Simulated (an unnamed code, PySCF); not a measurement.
# C2H8SSi: results and run times by method

C2H8SSi (SMILES CC[SiH2]S) has 12 atoms, and is taken here as neutral and with spin multiplicity 1. A run at the CCSD(T)/def2-TZVPP level (258 basis functions) took 68 s in the unnamed code, on 4 threads of an Intel Xeon Platinum 8259CL (Cascade Lake).

Neighbour distances include: Si–S 2.14 Å, Si–C 1.87 Å, C–C 1.53 Å, S–H 1.34 Å. Single points, run with the unnamed code. Each run used 4 threads of an Intel Xeon Platinum 8259CL (Cascade Lake).

| Method | Basis | Energy (hartree) | Correlation energy (hartree) | HOMO–LUMO gap (eV) | Dipole (D) | Wall time | Notes |
| --- | --- | --- | --- | --- | --- | --- | --- |
| LDA | def2-TZVPP (258 functions) | −765.47427 | – | 5.49 | – | 1.4 s |  |
| revPBE-D4 | def2-TZVPP (258 functions) | −768.66428 | – | 5.64 | – | 2.2 s |  |
| B97M-V | def2-TZVPP (258 functions) | −768.62556 | – | 6.15 | – | 7.5 s |  |
| r²SCAN-D4 | def2-TZVPP (258 functions) | −768.69327 | – | 6.32 | 1.82 | 3.9 s | also forces |
| HSE06-D4 | def2-TZVPP (258 functions) | −768.42218 | – | 6.92 | – | 3.3 s |  |
| PBE0-D4 | def2-TZVPP (258 functions) | −768.44230 | – | 7.69 | – | 3.0 s |  |
| ωB97X-V | def2-TZVPP (258 functions) | −768.67046 | – | 12.04 | – | 7.5 s |  |
| B2PLYP | def2-TZVPP (258 functions) | −768.46696 | – | – | – | 5.5 s | 12 frozen orbitals |
| MP2 | def2-QZVPP (494 functions) | −767.68120 | −0.70956 | – | – | 23 s | 12 frozen orbitals |
| RPA@PBE | def2-TZVPP (258 functions) | −768.06721 | −1.16797 | – | – | 4.7 s | 12 frozen orbitals |
| CCSD(T) | def2-TZVPP (258 functions) | −767.69874 | −0.75132 | – | – | 68 s | 12 frozen orbitals |

With matching settings and hardware, B2PLYP/def2-TZVPP took about 3.8 times as long as LDA/def2-TZVPP, RPA@PBE/def2-TZVPP about 3.2 times and CCSD(T)/def2-TZVPP about 47 times. No ratio to LDA/def2-TZVPP is drawn for r²SCAN-D4/def2-TZVPP or MP2/def2-QZVPP, since the runs differ in settings.

Another geometry was used too. Neighbour distances include: Si–S 2.15 Å, Si–C 1.88 Å, C–C 1.53 Å, S–H 1.35 Å. NMR calculations, run with PySCF 2.14.0 (with in-house routines). Settings: pcSseg-2 (270 functions); density fitting. Each run used 1 thread of an Arm Neoverse V1.

| Method | Mean C shielding (ppm) | Mean H shielding (ppm) | HOMO–LUMO gap (eV) |
| --- | --- | --- | --- |
| PBE | 166.3 | 29.34 | 5.41 |
| B3LYP | 166.2 | 29.63 | 6.92 |

The CCSD(T)/def2-TZVPP run was launched with `dft run in.yaml --threads 4 --pin off --events-out ev --progress --plain --max-ram 10444MiB`.

Times are wall-clock times, each measured once on a shared host, where other jobs can slow it. The unnamed code was a development build of December 2026, and later builds may differ in speed. Unless noted, its times include a search for a lower state from other starts. Results belong to these settings; their convergence is not shown here.
